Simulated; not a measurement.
# C2H8SSi2 at 11 levels of theory: results, times and hardware

C2H8SSi2 (SMILES C[SiH]1[SiH2]CS1) has 13 atoms, and is taken here as neutral and with spin multiplicity 1. A run at the CCSD(T)/def2-TZVPP level (300 basis functions) took 3.5 min, on 4 threads of an Intel Xeon 6975P-C (Granite Rapids). Every run below took under five minutes.

Neighbour distances include: Si–S 2.17 Å, Si–Si 2.32 Å, C–S 1.84 Å, Si–C 1.87 to 1.90 Å. Single points, computed with an electronic-structure code. Each one ran with 4 threads of an Intel Xeon 6975P-C (Granite Rapids).

| Method | Basis | Energy (hartree) | Correlation energy (hartree) | HOMO–LUMO gap (eV) | Dipole (D) | Wall time | Notes |
| --- | --- | --- | --- | --- | --- | --- | --- |
| LDA | def2-TZVPP (300 functions) | −1053.82909 | – | 4.22 | – | 1.8 s |  |
| BLYP-D4 | def2-TZVPP (300 functions) | −1058.25256 | – | 4.30 | – | 2.3 s |  |
| B97M-V | def2-TZVPP (300 functions) | −1058.04910 | – | 4.84 | – | 10 s |  |
| r²SCAN-D4 | def2-TZVPP (300 functions) | −1058.16564 | – | 4.84 | 1.64 | 5.5 s | also forces |
| HSE06-D4 | def2-TZVPP (300 functions) | −1057.79738 | – | 5.55 | – | 3.7 s |  |
| PBE0-D4 | def2-TZVPP (300 functions) | −1057.82390 | – | 6.32 | – | 4.1 s |  |
| r²SCANh-D4 | def2-TZVPP (300 functions) | −1058.15875 | – | 5.56 | – | 5.5 s |  |
| B2PLYP | def2-TZVPP (300 functions) | −1057.84081 | – | – | – | 7.0 s | 17 frozen orbitals |
| MP2 | def2-QZVPP (564 functions) | −1056.73043 | −0.82226 | – | – | 23 s | 17 frozen orbitals |
| RPA@PBE | def2-TZVPP (300 functions) | −1057.16015 | −1.35005 | – | – | 6.5 s | 17 frozen orbitals |
| CCSD(T) | def2-TZVPP (300 functions) | −1056.74509 | −0.86939 | – | – | 3.5 min | 17 frozen orbitals |

On like hardware and at like settings, B2PLYP/def2-TZVPP took about 3.9 times as long as LDA/def2-TZVPP, RPA@PBE/def2-TZVPP about 3.6 times and CCSD(T)/def2-TZVPP about 120 times. No ratio to LDA/def2-TZVPP is drawn for r²SCAN-D4/def2-TZVPP or MP2/def2-QZVPP, since the runs differ in settings.

The CCSD(T)/def2-TZVPP run was launched with `dft run in.yaml --threads 4 --pin off --events-out ev --progress --plain --max-ram 10444MiB`.

Times are wall-clock times, each measured once on a host shared with other jobs, which makes it rough. The times of the program are those of a development build of December 2026. Unless noted, its times include a search for a lower state from other starts. Results belong to these settings; their convergence is not shown here.
